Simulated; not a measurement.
# What PBEsol and HSE06 cost for Zn48HO47

The system is a supercell of composition Zn48HO47 with a charge of −1 per cell. A run at the HSE06 level (96 atoms, 1×1×1 shifted k mesh) took 55 s, on one NVIDIA GB300 GPU and 8 threads of an Arm Neoverse V2. Every run below took under a minute.

Cell: 96 atoms, edges of 9.690, 11.189 and 10.429 Å, angles of 90°, 11.78 Å³ per atom. Single point with forces, populations and analysis of states, run with an electronic-structure code. Settings: plane waves to 420 eV with PAW; a 1×1×1 shifted k mesh; no spin polarisation; symmetry off. HSE06 took 55 s on one NVIDIA GB300 GPU and 8 threads of an Arm Neoverse V2. Result: gap 1.13 eV, largest force 0.163 eV/Å.

At one k point in this cell, the results of HSE06 may be off.

Starting cell: 96 atoms, edges of 9.690, 11.189 and 10.429 Å, angles of 90°, 11.78 Å³ per atom. Its atoms' positions may differ from those above. Relaxation of the atoms, run with an electronic-structure code. Further output: populations. Settings: plane waves to 420 eV with PAW; a 1×1×1 shifted k mesh; no spin polarisation; symmetry off. PBEsol took 6.9 s on one NVIDIA GB300 GPU and 8 threads of an Arm Neoverse V2. Result: gap 0.92 eV.

The HSE06 run was launched with `dft run in.yaml --threads 8 --pin off --max-ram 118750MiB --runs-dir r --events-out ev --progress --plain --backend cuda --devices 0,`.

Each time is the wall time of a single run on a shared host, where other jobs can slow it. Other jobs may have used the GPU too. The program was a development build of December 2026, and later builds may differ in speed. Gaps lie between the cell's highest filled and lowest empty level on the k mesh. Results belong to these settings; their convergence is not shown here.
